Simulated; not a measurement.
# SnH5: results and run times by method

SnH5 has 6 atoms, and is taken here as neutral and with spin multiplicity 2. A run at the PBE0-D4/def2-TZVPD level (101 basis functions) took 0.65 s, on 4 threads of an Arm Neoverse V2, building on an earlier run.

Neighbour distances: Sn–H 1.70 Å. No bond of normal length joins SnH4 and H, which come within 3.32 Å. Single points, computed with an electronic-structure code. Settings: def2-TZVPD (101 functions); unrestricted; no search from other starts; core potential; started from an earlier run. Each run used 4 threads of an Arm Neoverse V2.
- PBE-D4: 0.75 s; energy −217.15030 hartree
- PBE0-D4: 0.65 s; energy −217.16808 hartree

No ratio is drawn from the two times, because of a start from an earlier run.

Neighbour distances at the start: Sn–H 1.71 to 1.74 Å. No bond of normal length joins SnH4 and H, which come within 1.86 Å. Geometry optimisation, run with an electronic-structure code. Settings: def2-SVP (51 functions); unrestricted; core potential. r²SCAN took 56 s on 1 thread of an Arm Neoverse V1. Result: energy −217.27470 hartree, dipole 0.25 D.

The PBE0-D4/def2-TZVPD run was launched with `dft run in.yaml --threads 4 --pin off --events-out ev --progress --plain --max-ram 3916MiB`.

Times are wall-clock times, each measured once on a shared host, where other jobs can slow it. The program was a development build of December 2026, and later builds may differ in speed. Unless noted, its times include a search for a lower state from other starts. Results belong to these settings; their convergence is not shown here.
